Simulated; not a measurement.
What PBEsol and HSE06 cost for Cs8Pb8I15Br9

The system is a periodic cell of composition Cs8Pb8I15Br9. A run at the HSE06 level (40 atoms, 1×1×1 k mesh) took 17 s, on one NVIDIA GB200 GPU and 8 threads of an Arm Neoverse V2. Every run below took under a minute.

Cell: 40 atoms, space group P1, edges of 12.040 Å, angles of 90°, 43.63 Å³ per atom. Single point with forces, populations and analysis of states, computed with an electronic-structure code. Settings: plane waves to 420 eV with PAW; a 1×1×1 k mesh; no spin polarisation. HSE06 took 17 s on one NVIDIA GB200 GPU and 8 threads of an Arm Neoverse V2. Result: gap 2.37 eV, largest force 0.350 eV/Å.

Starting cell: 40 atoms, space group P1, edges of 12.227 Å, angles of 90°, 45.69 Å³ per atom. Relaxation of the atoms and part of the cell, computed with an electronic-structure code. Further output: populations. Settings: plane waves to 420 eV with PAW; a 1×1×1 shifted k mesh; no spin polarisation; symmetry off. PBEsol took 20 s on one NVIDIA GB200 GPU and 8 threads of an Arm Neoverse V2. Result: relaxed volume 43.63 Å³/atom, gap 2.72 eV.

The HSE06 run was launched with:
    dft run in.yaml --threads 8 --pin off --max-ram 118750MiB --runs-dir r --events-out ev --progress --plain --backend cuda --devices 0, --max-vram 170GiB

Times are wall-clock times, each measured once on a host shared with other jobs, which makes it rough. Other jobs may have used the GPU too. The program was a development build of December 2026, and later builds may differ in speed. Gaps are read on the k mesh, which can miss the band edges. The results hold for the settings shown, and need not be converged.
